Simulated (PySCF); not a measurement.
YbF2: results and run times by method

YbF2 has 3 atoms, and is taken here as neutral and with spin multiplicity 1. A run at the ωB97X level (109 basis functions) took 6.3 s in PySCF, on 2 threads of an Arm Neoverse V1, building on an earlier run. Every run below took under ten seconds.

Neighbour distances: Yb–F 2.01 Å. Single points with forces, run with PySCF 2.14.0. Settings: Yb def2-SVP with ECP28, F def2-SVP (109 functions); density fitting; started from an earlier run. Hardware for each run: 2 threads of an Arm Neoverse V1.

Method  Energy (hartree)  HOMO–LUMO gap (eV)  Dipole (D)  Wall time
BLYP    −1359.02289       0.35                4.96        7.3 s
ωB97X   −1358.95958       7.28                6.11        6.3 s

No ratio is drawn from the two times, because of a start from an earlier run.

Another geometry was used too. Neighbour distances: Yb–F 2.08 Å. Single points with forces, computed with PySCF 2.14.0. Settings: Yb lcecp-0-SVP with ECP60, F def2-SVP (59 functions); density fitting; 14 f electrons in the core, outside the multiplicity; started from an earlier run. Each run used 2 threads of an Arm Neoverse V2.

Method  Energy (hartree)  HOMO–LUMO gap (eV)  Dipole (D)  Wall time
TPSS    −232.65488        3.90                5.40        1.8 s
HF      −231.43341        12.96               6.33        0.80 s

No cost ratio is given, because of a start from an earlier run.

The ωB97X run was launched with:
    OMP_NUM_THREADS=2 python run.py

Times are wall-clock times, each measured once on a shared host, where other jobs can slow it. Results belong to these settings; their convergence is not shown here.
